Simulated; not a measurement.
# Lu2Ni3B6: results and run times by method

The system is a crystal of composition Lu2Ni3B6. A run at the r²SCAN level (11 atoms, 4×4×8 k mesh) finished in 48 s, on 4 threads of an Intel Xeon 6975P-C (Granite Rapids). Every run below took under five minutes.

Cell: 11 atoms, space group Cmmm, edges of 5.745, 5.745 and 3.428 Å, angles of 90°, 90° and 96.7°, 10.21 Å³ per atom. Single points with forces and stress, run with an electronic-structure code. Settings: a 4×4×8 k mesh. Each run used 4 threads of an Intel Xeon 6975P-C (Granite Rapids).

| Method | Basis | Gap (eV) | Pressure (GPa) | Largest force (eV/Å) | Net moment (μB) | Wall time | Notes |
| --- | --- | --- | --- | --- | --- | --- | --- |
| PBE | PAW, 420 eV | none | 0.0 | 0.002 | – | 3.4 s | no spin polarisation |
| r²SCAN | PAW, 500 eV | none | −3.2 | 0.138 | 0.22 | 48 s | spin-polarised; also populations and fields on a grid |

No cost ratio is given, since the runs differ in settings.

Starting cell: 11 atoms, space group Cmmm, edges of 5.743, 5.743 and 3.428 Å, angles of 90°, 90° and 96.7°, 10.21 Å³ per atom. Relaxation at fixed volume, run with an electronic-structure code. Further output: populations. Settings: plane waves to 500 eV with PAW; a 4×4×8 k mesh; spin-polarised. r²SCAN took 4.0 min on 4 threads of an Arm Neoverse V2. Result: no gap, net moment 0.31 μB.

The r²SCAN (single point) run was launched with `dft run input.yaml --threads 4 --pin off --max-ram 8192MiB --backend cpu --events-out ev --progress --plain --runs-dir out`.

Times are wall-clock times, each measured once on a shared host, where other jobs can slow it. The times of the program are those of a development build of December 2026. With spin, its times can include a search for a lower state. Some runs may not have reached the lowest state. The results hold for the settings shown, and need not be converged.
